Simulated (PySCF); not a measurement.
# C6H9NS: results and run times by method

C6H9NS (SMILES C=CCC(C#N)SC) has 17 atoms, and is taken here as neutral and with spin multiplicity 1. An NMR calculation at the PBE0/pcSseg-1 level (188 basis functions) finished in 27 s in PySCF, on 1 thread of an Arm Neoverse V2. Every run below took under a minute.

Neighbour distances: C–S 1.81 to 1.85 Å, C–N 1.14 Å, C–C 1.32 to 1.54 Å, C–H 1.08 to 1.09 Å. NMR calculations with field gradients, computed with PySCF 2.14.0 (with in-house routines). Settings: pcSseg-1 (188 functions); density fitting. Each run used 1 thread of an Arm Neoverse V2.

| Method | Mean C shielding (ppm) | Mean H shielding (ppm) | HOMO–LUMO gap (eV) | Wall time | Notes |
| --- | --- | --- | --- | --- | --- |
| LDA | 98.3 | 27.56 | 4.15 | 29 s | also a triplet excitation |
| PBE0 | 105.3 | 28.10 | 6.53 | 27 s |  |

No ratio is drawn from the two times, since the runs differ in settings.

Each time is the wall time of a single run on a shared host, where other jobs can slow it. The results hold for the settings shown, and need not be converged.
